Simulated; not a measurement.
# The cost of calculations on C7H10

C7H10 has 17 atoms, and is taken here with a charge of +1 and with spin multiplicity 2. A run at the CCSD(T)/def2-TZVPP level (357 basis functions) finished in 2.5 min, on one NVIDIA H100 GPU and 2 threads of an AMD EPYC 7R13 (Zen 3). Every run below took under five minutes.

Neighbour distances: C–C 1.33 to 1.52 Å, C–H 1.08 to 1.09 Å. Single points, computed with an electronic-structure code. Settings: unrestricted. Hardware for each run: one NVIDIA H100 GPU and 2 threads of an AMD EPYC 7R13 (Zen 3).

| Method | Basis | Energy (hartree) | Correlation energy (hartree) | Wall time | Notes |
| --- | --- | --- | --- | --- | --- |
| PBE-D4 | def2-TZVPP (357 functions) | −272.10497 | – | 11 s |  |
| r²SCAN-D4 | def2-TZVPP (357 functions) | −272.29975 | – | 21 s |  |
| B3LYP-D4 | def2-TZVPP (357 functions) | −272.49229 | – | 13 s |  |
| PBE0-D4 | def2-TZVPP (357 functions) | −272.13394 | – | 12 s |  |
| ωB97M-V | def2-TZVPP (357 functions) | −272.31630 | – | 20 s |  |
| B2PLYP | def2-TZVPP (357 functions) | −272.20047 | – | 11 s | 7 frozen orbitals |
| MP2 | def2-QZVPP (699 functions) | −271.79264 | −1.16082 | 36 s | 7 frozen orbitals |
| CCSD(T) | def2-TZVPP (357 functions) | −271.83665 | −1.21688 | 2.5 min | 7 frozen orbitals |

No ratio to PBE-D4/def2-TZVPP is drawn for the higher levels, because of different settings or searches for a lower state. The T1 diagnostic reaches 0.065, so coupled cluster is less dependable here than usual.

The CCSD(T)/def2-TZVPP run was launched with `dft run in.yaml --threads 2 --pin off --events-out ev --progress --plain --max-ram 22528MiB --backend cuda --devices 0, --max-vram 18GiB`.

Times are wall-clock times, each measured once on a shared host, where other jobs can slow it. Other jobs may have used the GPU too. The program was a development build of December 2026, and later builds may differ in speed. Unless noted, its times include a search for a lower state from other starts. Results belong to these settings; their convergence is not shown here.
